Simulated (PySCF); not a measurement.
# C6H13BS: results and run times by method

C6H13BS (SMILES CSBC1CCCC1) has 21 atoms, and is taken here as neutral and with spin multiplicity 1. An NMR calculation at the PBE0/pcSseg-1 level (208 basis functions) finished in 76 s in PySCF, on 1 thread of an Intel Xeon at 2.5 GHz. Every run below took under five minutes.

Neighbour distances include: C–S 1.82 Å, B–S 1.77 Å, C–C 1.53 to 1.55 Å, B–C 1.57 Å. NMR calculations, run with PySCF 2.14.0 (with in-house routines). Settings: pcSseg-1 (208 functions); density fitting. Each one ran with 1 thread of an Intel Xeon at 2.5 GHz.

| Method | Mean C shielding (ppm) | Mean H shielding (ppm) | HOMO–LUMO gap (eV) | Wall time | Notes |
| --- | --- | --- | --- | --- | --- |
| PBE0 | 156.1 | 29.14 | 6.88 | 76 s | continuum solvent, tetrahydrofuran |
| mPW1PW91 | 154.9 | 29.28 | 6.88 | 84 s |  |

No cost ratio is given, since the runs differ in settings.

Times are wall-clock times, each measured once on a host shared with other jobs, which makes it rough. The results hold for the settings shown, and need not be converged.
